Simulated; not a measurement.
NaSi7O15: results and run times by method

The system is a supercell of composition NaSi7O15 with a charge of +1 per cell. A run at the r²SCAN level (23 atoms, 1×1×1 shifted k mesh) took 12 s, on 8 threads of an Arm Neoverse V2. Every run below took under a minute.

Cell: 23 atoms, edges of 8.726, 8.726 and 7.186 Å, angles of 65.7°, 65.7° and 48.6°, 15.93 Å³ per atom. Single points with forces, run with an electronic-structure code. Settings: a 1×1×1 shifted k mesh; spin-polarised; total moment held. Each run used 8 threads of an Arm Neoverse V2.

Method  Basis                         Gap (eV)  Largest force (eV/Å)  Net moment (μB)  Wall time
LDA     PAW (an earlier set), 420 eV  0.03      0.817                 2.00             3.7 s
PBE     PAW (an earlier set), 550 eV  0.06      0.030                 2.00             6.3 s
r²SCAN  PAW (an earlier set), 500 eV  0.08      1.010                 2.00             12 s

No ratio to PBE is drawn for r²SCAN, since the runs differ in settings.

The r²SCAN run was launched with:
    dft run input.yaml --threads 8 --pin off --max-ram 19783MiB --backend cpu --events-out ev --progress --plain --runs-dir out

Each time is the wall time of a single run on a host shared with other jobs, which makes it rough. The program was a development build of December 2026, and later builds may differ in speed. With spin, its times can include a search for a lower state. Gaps lie between the cell's highest filled and lowest empty level on the k mesh. The 1×1×1 mesh is coarse, and a denser one would cost more. Results belong to these settings; their convergence is not shown here.
